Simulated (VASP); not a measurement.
# What PBE and r²SCAN cost for CsPN2H4O2

The system is a periodic cell of composition CsPN2H4O2. A run at the r²SCAN level (40 atoms, 4×4×2 k mesh) needed 4.4 min in VASP, on one NVIDIA H100 GPU and 4 MPI ranks on an AMD EPYC 7R13 (Zen 3). Every run below took under five minutes.

Cell: 40 atoms, space group P4_32_12, edges of 5.656, 5.656 and 15.722 Å, angles of 90°, 12.58 Å³ per atom. Single points with forces, stress and field gradients, computed with VASP 6.6.1. Settings: a 4×4×2 k mesh; no spin polarisation. Each run used one NVIDIA H100 GPU and 4 MPI ranks on an AMD EPYC 7R13 (Zen 3).
- PBE (plane waves to 520 eV with PAW (Cs_sv, H, N, O, P); symmetry off): 4.6 min; gap 4.61 eV, pressure 0.1 GPa, largest force 0.120 eV/Å
- r²SCAN (plane waves to 580 eV with PAW (Cs_sv, H, N, O, P)): 4.4 min; gap 5.18 eV, pressure −3.0 GPa, largest force 0.734 eV/Å

No ratio is drawn from the two times, since the runs differ in settings. The time of r²SCAN includes a first step with PBE, which took 1.9 min. A busy host probably lengthened the runs of PBE and r²SCAN.

Each step of the r²SCAN run was launched with `mpirun -np 4 vasp_std > vasp.out`.

Times are wall-clock times, each measured once on a shared host, where other jobs can slow it. Other jobs may have used the GPU too. Gaps are read on the k mesh, which can miss the band edges. The results hold for the settings shown, and need not be converged.
